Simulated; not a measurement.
The cost of calculations on CH8SSi2

CH8SSi2 (SMILES [SiH3]CS[SiH3]) has 12 atoms, and is taken here as neutral and with spin multiplicity 3, which need not be its ground state. A run at the BCCD(T)/6-31++G** level (132 basis functions) took 2.2 min, on 4 threads of an AMD EPYC 7B13 (Zen 3). Every run below took under five minutes.

Neighbour distances include: Si–S 2.13 Å, C–S 1.83 Å, Si–C 1.88 Å, Si–H 1.48 to 1.49 Å. Single points, run with an electronic-structure code. Settings: unrestricted. Each run used 4 threads of an AMD EPYC 7B13 (Zen 3).

Method   Basis                       Energy (hartree)  Correlation energy (hartree)  Dipole (D)  Wall time  Notes
B97M-V   def2-TZVPD (241 functions)  −1019.72481       –                             0.91        25 s       also forces
BCCD(T)  6-31++G** (132 functions)   −1018.24896       −0.55005                      –           2.2 min    16 frozen orbitals

No ratio is drawn from the two times, since the runs differ in settings. The T1 diagnostic reaches 0.048, so coupled cluster is less dependable here than usual.

The BCCD(T)/6-31++G** run was launched with:
    dft run in.yaml --threads 4 --pin off --events-out ev --progress --plain --max-ram 10444MiB

Each time is the wall time of a single run on a host shared with other jobs, which makes it rough. The program was a development build of December 2026, and later builds may differ in speed. Unless noted, its times include a search for a lower state from other starts. The results hold for the settings shown, and need not be converged.
